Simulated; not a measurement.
Timings for BSiH5OCl2: PBE, CCSD(T) and more

BSiH5OCl2 has 10 atoms, and is taken here as neutral and with spin multiplicity 1. A run at the CCSD(T)/def2-TZVPP level (258 basis functions) took 49 s, on 8 threads of an Intel Xeon Platinum 8259CL (Cascade Lake). Every run below took under a minute.

Neighbour distances include: B–Cl 1.83 Å, Si–O 1.73 Å, B–O 1.60 Å, Si–H 1.47 to 1.48 Å. The geometry need not be a minimum. Single points, run with an electronic-structure code. Each run used 8 threads of an Intel Xeon Platinum 8259CL (Cascade Lake).

Method     Basis                       Energy (hartree)  Correlation energy (hartree)  HOMO–LUMO gap (eV)  Wall time  Notes
LDA        def2-TZVPP (258 functions)  −1308.18122       –                             –                   0.90 s
PBE-D4     def2-TZVPP (258 functions)  −1312.51708       –                             –                   1.3 s
B97M-V     def2-TZVPP (258 functions)  −1312.84323       –                             –                   4.3 s
r²SCAN-D4  def2-TZVPP (258 functions)  −1313.02864       –                             –                   2.2 s
HF         STO-3G (42 functions)       −1296.04116       –                             –                   0.15 s
B3LYP-D4   def2-TZVPP (258 functions)  −1313.24176       –                             –                   1.9 s
PBE0-D4    def2-TZVPP (258 functions)  −1312.63158       –                             7.21                2.2 s
ωB97M-V    def2-TZVPP (258 functions)  −1313.06099       –                             –                   4.7 s
PBE-QIDH   def2-TZVPP (258 functions)  −1312.36518       –                             –                   3.5 s      17 frozen orbitals
MP2        def2-QZVPP (474 functions)  −1311.57185       −0.94642                      –                   12 s       17 frozen orbitals
RPA@PBE    def2-TZVPP (258 functions)  −1311.97701       −1.45588                      –                   2.8 s      17 frozen orbitals
CCSD(T)    def2-TZVPP (258 functions)  −1311.55112       −0.96521                      –                   49 s       17 frozen orbitals

On like hardware and at like settings, PBE-QIDH/def2-TZVPP took about 2.7 times as long as PBE-D4/def2-TZVPP, RPA@PBE/def2-TZVPP about 2.2 times and CCSD(T)/def2-TZVPP about 38 times. No ratio to PBE-D4/def2-TZVPP is drawn for MP2/def2-QZVPP, since the runs differ in settings.

The CCSD(T)/def2-TZVPP run was launched with:
    dft run in.yaml --threads 8 --pin off --events-out ev --progress --plain --max-ram 19148MiB

Each time is the wall time of a single run on a host shared with other jobs, which makes it rough. The times of the program are those of a development build of December 2026. Unless noted, its times include a search for a lower state from other starts. Results belong to these settings; their convergence is not shown here.
